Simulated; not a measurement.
# How long does r²SCAN take for CH4AlBF2Mg?

CH4AlBF2Mg has 10 atoms, and is taken here as neutral and with spin multiplicity 1. A run at the r²SCAN-D4/def2-SVP level (112 basis functions) needed 2.5 s, on 2 threads of an Arm Neoverse V1. Every run below took under ten seconds.

Neighbour distances include: Mg–Al 2.83 Å, Al–F 1.66 Å, Mg–F 1.71 Å, Al–C 1.98 Å. Single points, computed with an electronic-structure code. Each one ran with 2 threads of an Arm Neoverse V1.

| Method | Basis | Energy (hartree) | Wall time | Notes |
| --- | --- | --- | --- | --- |
| r²SCAN-D4 | def2-SVP (112 functions) | −707.14303 | 2.5 s | no search from other starts |
| HF | STO-3G (42 functions) | −696.38337 | 0.20 s |  |

No cost ratio is given, since the runs differ in settings.

The r²SCAN-D4/def2-SVP run was launched with `dft run input.yaml --threads 2 --pin off --max-ram 4350MiB --events-out events.jsonl --progress --plain --runs-dir runs`.

Times are wall-clock times, each measured once on a host shared with other jobs, which makes it rough. The program was a development build of December 2026, and later builds may differ in speed. Unless noted, its times include a search for a lower state from other starts. The results hold for the settings shown, and need not be converged.
